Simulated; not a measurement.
Timings for NbB8: PBE, PBE0 and more

NbB8 has 9 atoms, and is taken here with a charge of +1 and with spin multiplicity 1. A run at the PBE0-D4/def2-TZVP level (288 basis functions) took 15 s, on 4 threads of an Arm Neoverse V1. Every run below took under a minute.

Neighbour distances: Nb–B 2.06 Å, B–B 1.55 to 1.94 Å. Single points, run with an electronic-structure code. Settings: def2-TZVP (288 functions); no search from other starts; core potential. Each run used 4 threads of an Arm Neoverse V1.

Method     Energy (hartree)  HOMO–LUMO gap (eV)  Wall time  Notes
PBE-D4     −255.04920        0.61                5.5 s      started from an earlier run
r²SCAN-D4  −255.21482        0.73                11 s       started from an earlier run
PBE0-D4    −255.01762        1.72                15 s

No ratio to PBE-D4 is drawn for r²SCAN-D4 or PBE0-D4, because of different settings or a start from an earlier run.

The PBE0-D4 run was launched with:
    dft run in.yaml --threads 4 --pin off --events-out ev --progress --plain --max-ram 4787MiB

Times are wall-clock times, each measured once on a shared host, where other jobs can slow it. The times of the program are those of a development build of December 2026. Results belong to these settings; their convergence is not shown here.
